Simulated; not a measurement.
# SnSi2H3O at 2 levels of theory: results, times and hardware

SnSi2H3O (SMILES O=[SiH][Sn]=[SiH2]) has 7 atoms, and is taken here as neutral and with spin multiplicity 2. A run at the r²SCAN-D4/def2-SVP level (91 basis functions) needed 3.6 s, on 2 threads of an Intel Xeon Platinum 8259CL (Cascade Lake).

Neighbour distances: Sn–Si 2.48 to 2.59 Å, Si–O 1.51 Å, Si–H 1.47 to 1.48 Å. Single points, run with an electronic-structure code. Settings: unrestricted. Each run used 2 threads of an Intel Xeon Platinum 8259CL (Cascade Lake).

| Method | Basis | Energy (hartree) | Wall time | Notes |
| --- | --- | --- | --- | --- |
| r²SCAN-D4 | def2-SVP (91 functions) | −870.00792 | 3.6 s | no search from other starts; core potential |
| HF | STO-3G (53 functions) | −6609.96569 | 11 s |  |

No ratio is drawn from the two times, since the runs differ in settings. ⟨S²⟩ of the unrestricted determinant reaches 1.56, against 0.75 for a pure spin state.

The r²SCAN-D4/def2-SVP run was launched with `dft run input.yaml --threads 2 --pin off --max-ram 4350MiB --events-out events.jsonl --progress --plain --runs-dir runs`.

Each time is the wall time of a single run on a host shared with other jobs, which makes it rough. The program was a development build of December 2026, and later builds may differ in speed. Unless noted, its times include a search for a lower state from other starts. Results belong to these settings; their convergence is not shown here.
